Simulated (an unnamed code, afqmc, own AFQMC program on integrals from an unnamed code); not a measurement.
# What PBE cost for BH3S

BH3S has 5 atoms, and is taken here as neutral and with spin multiplicity 3, which need not be its ground state.

Neighbour distances: S–H 1.61 Å, B–H 1.19 to 1.37 Å. The geometry need not be a minimum. Single points, run with the unnamed code.

| Method | Basis | Energy (hartree) | Correlation energy (hartree) | Dipole (D) | Wall time | Hardware | Notes |
| --- | --- | --- | --- | --- | --- | --- | --- |
| BLYP | cc-pVDZ (47 functions) | −424.66864 | – | – | 5.5 s | 1 thread, Intel Xeon Platinum 8488C (Sapphire Rapids) | unrestricted |
| PBE | cc-pVDZ (47 functions) | −424.46358 | – | – | 5.5 s | 1 thread, Intel Xeon Platinum 8488C (Sapphire Rapids) | unrestricted |
| r²SCAN | cc-pVDZ (47 functions) | −424.64104 | – | 1.73 | 6.5 s | 1 thread, Intel Xeon Platinum 8488C (Sapphire Rapids) | unrestricted; also forces |
| HF | cc-pVDZ (47 functions) | −423.84247 | – | – | 2.5 s | 1 thread, Intel Xeon Platinum 8488C (Sapphire Rapids) | unrestricted |
| B3LYP | cc-pVDZ (47 functions) | −424.71751 | – | – | 1.9 s | 1 thread, Intel Xeon Platinum 8488C (Sapphire Rapids) | unrestricted |
| PBE0 | cc-pVDZ (47 functions) | −424.50880 | – | 1.67 | 2.0 s | 1 thread, Intel Xeon Platinum 8488C (Sapphire Rapids) | unrestricted; also forces |
| r²SCANh | cc-pVDZ (47 functions) | −424.63974 | – | – | 4.1 s | 1 thread, Intel Xeon Platinum 8488C (Sapphire Rapids) | unrestricted |
| B2PLYP | cc-pVDZ (47 functions) | −424.51312 | – | – | 2.9 s | 1 thread, Intel Xeon Platinum 8488C (Sapphire Rapids) | 6 frozen orbitals; unrestricted |
| MP2 | cc-pVDZ (47 functions) | −424.04268 | −0.20893 | – | 0.27 s | 1 thread, Intel Xeon Platinum 8488C (Sapphire Rapids) | no frozen orbitals; restricted open-shell; no search from other starts |
| RPA@PBE | cc-pVDZ (47 functions) | −424.21050 | −0.38879 | – | 9.0 s | 1 thread, Intel Xeon Platinum 8488C (Sapphire Rapids) | 6 frozen orbitals; unrestricted |
| FIC-NEVPT4(SD)(2,6) | STO-3G (17 functions) | −419.19845 | – | – | 0.45 s | 1 thread, Intel Xeon Platinum 8488C (Sapphire Rapids) | frozen core; restricted open-shell; no search from other starts |
| CCSD(T) | cc-pVDZ (47 functions) | −424.07922 | −0.23675 | – | 28 s | 1 thread, Intel Xeon Platinum 8488C (Sapphire Rapids) | 6 frozen orbitals; unrestricted; also forces |
| CCSD(T) | def2-QZVPP (217 functions) | −424.19005 | −0.31912 | – | 30 s | 1 × NVIDIA H100 + 1 thread, AMD EPYC 7R13 (Zen 3) | 6 frozen orbitals; unrestricted |
| BCCD(T) | cc-pVDZ (47 functions) | −424.07923 | −0.23676 | – | 6.0 s | 1 thread, Intel Xeon Platinum 8488C (Sapphire Rapids) | 6 frozen orbitals; unrestricted |
| CCSDT(Q) | cc-pVDZ (47 functions) | −424.08046 | −0.23799 | – | 42 s | 1 thread, Intel Xeon Platinum 8488C (Sapphire Rapids) | 6 frozen orbitals; unrestricted |

No ratio to PBE/cc-pVDZ is drawn for the higher levels, because of different hardware or settings or searches for a lower state. CCSDT(Q)/cc-pVDZ lies 1.24 millihartree below CCSD(T)/cc-pVDZ. A busy host probably lengthened the run of HF/cc-pVDZ.

The geometry is the same as above. Single point, computed with afqmc (an in-house AFQMC program). Settings: cc-pVTZ (106 functions); unrestricted; 12 correlated electrons; integrals made beforehand. AFQMC/CISD (phaseless, with the CISD trial state; statistical error 0.20 millihartree) result: energy −424.16608 hartree.

The AFQMC/CISD/cc-pVTZ run was launched with `afqmc ham --method phaseless --trial cisd --walkers 1000 --populations 20 --least-time 60 --time-step 0.005 --steps-per-block 50 --equilibration-blocks 28 --max-blocks 4000 --target-error 0.00021 --factor-cut 1e-05 --start spin_pure --seed 7552 --release-times 0.24,0.51,0.99,1.62,2.4 --release-step 0.03 --release-every 3 --taylor-order 6`.

Each time is the wall time of a single run on a shared host, where other jobs can slow it. Other jobs may have used the GPU too. The unnamed code was a development build of December 2026, and later builds may differ in speed. Unless noted, its times include a search for a lower state from other starts. Results belong to these settings; their convergence is not shown here.
